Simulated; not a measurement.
The cost of calculations on Rb4Au7Sn2

The system is a crystal of composition Rb4Au7Sn2. A relaxation of cell and atoms at the r²SCAN level (13 atoms, 5×5×5 k mesh) took 3.3 min, on 4 threads of an Intel Xeon Platinum 8488C (Sapphire Rapids). Every run below took under ten minutes.

Starting cell: 13 atoms, space group R-3m, edges of 10.462 Å, angles of 37.9°, 29.88 Å³ per atom. Relaxation of cell and atoms, run with an electronic-structure code. Settings: plane waves to 500 eV with PAW (an earlier set); a 5×5×5 k mesh; no spin polarisation. r²SCAN took 3.3 min on 4 threads of an Intel Xeon Platinum 8488C (Sapphire Rapids). Result: relaxed volume 30.45 Å³/atom, no gap.

Starting cell: 13 atoms, space group R-3m, edges of 10.490 Å, angles of 38.2°, 30.50 Å³ per atom. Relaxation of cell and atoms, run with an electronic-structure code. Settings: plane waves to 420 eV with PAW; a 6×6×6 k mesh; no spin polarisation. PBE took 9.7 min on 1 thread of an Arm Neoverse V1. Result: relaxed volume 31.75 Å³/atom, no gap.

The r²SCAN run was launched with:
    dft run input.yaml --threads 4 --pin off --max-ram 10240MiB --backend cpu --events-out ev --progress --plain --runs-dir out

Times are wall-clock times, each measured once on a host shared with other jobs, which makes it rough. The times of the program are those of a development build of December 2026. The results hold for the settings shown, and need not be converged.
